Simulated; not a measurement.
# C5H9FO at 3 levels of theory: results, times and hardware

C5H9FO (SMILES O=CCCCCF) has 16 atoms, and is taken here as neutral and with spin multiplicity 1. A run at the CCSD(T)/def2-SVP level (143 basis functions) took 35 s, on 4 threads of an Arm Neoverse V1. Every run below took under a minute.

Neighbour distances: C–F 1.40 Å, C–O 1.21 Å, C–C 1.51 to 1.53 Å, C–H 1.10 to 1.12 Å. Single points, run with an electronic-structure code. Each one ran with 4 threads of an Arm Neoverse V1.
- MP2 (def2-TZVPP, 343 functions; 7 frozen orbitals): 9.6 s; energy −370.34448 hartree, correlation energy −1.32703 hartree
- CCSD(T) (def2-SVP, 143 functions; 7 frozen orbitals): 35 s; energy −369.74767 hartree, correlation energy −1.15792 hartree

No ratio is drawn from the two times, since the runs differ in settings.

Another geometry was used too. Neighbour distances: C–F 1.38 Å, C–O 1.20 Å, C–C 1.50 to 1.53 Å, C–H 1.09 to 1.11 Å. Single point, computed with an electronic-structure code. Settings: def2-SVP (143 functions); no search from other starts. r²SCAN-D4 took 1.9 s on 4 threads of an Arm Neoverse V1. Result: energy −370.52288 hartree.

The CCSD(T)/def2-SVP run was launched with `dft run input.yaml --threads 4 --pin off --max-ram 7830MiB --events-out events.jsonl --progress --plain --runs-dir runs`.

Each time is the wall time of a single run on a shared host, where other jobs can slow it. The program was a development build of December 2026, and later builds may differ in speed. Unless noted, its times include a search for a lower state from other starts. Results belong to these settings; their convergence is not shown here.
